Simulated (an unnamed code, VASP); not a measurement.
# What PBE and r²SCAN cost for Sc4

The system is a slab of composition Sc4. A run at the r²SCAN level (4 atoms, 6×6×1 k mesh) needed 2.8 min in VASP, with 1 MPI rank on an Intel Xeon.

Starting cell: 4 atoms, edges of 3.207, 3.207 and 24.523 Å, angles of 90°, 90° and 120°. Relaxation of the atoms, computed with the unnamed code. Further output: fields on a grid. Settings: plane waves to 420 eV with PAW (an earlier set); a 12×12×1 k mesh; no spin polarisation; PBE-D3(BJ). Result: no gap.

Another structure of this composition: 4 atoms, edges of 3.309, 3.309 and 23.910 Å, angles of 90°, 90° and 120°. Single point with forces, stress and fields on a grid, computed with VASP 6.6.1. Settings: plane waves to 440 eV with PAW (Sc_sv); a 6×6×1 k mesh; no spin polarisation. r²SCAN took 2.8 min with 1 MPI rank on an Intel Xeon. Result: no gap, largest force 0.216 eV/Å.

The time of r²SCAN includes a first step with PBE, which took 47 s.

Each step of the r²SCAN run was launched with `mpirun -np 1 vasp_std > vasp.out`.

Each time is the wall time of a single run on a shared host, where other jobs can slow it. Results belong to these settings; their convergence is not shown here.
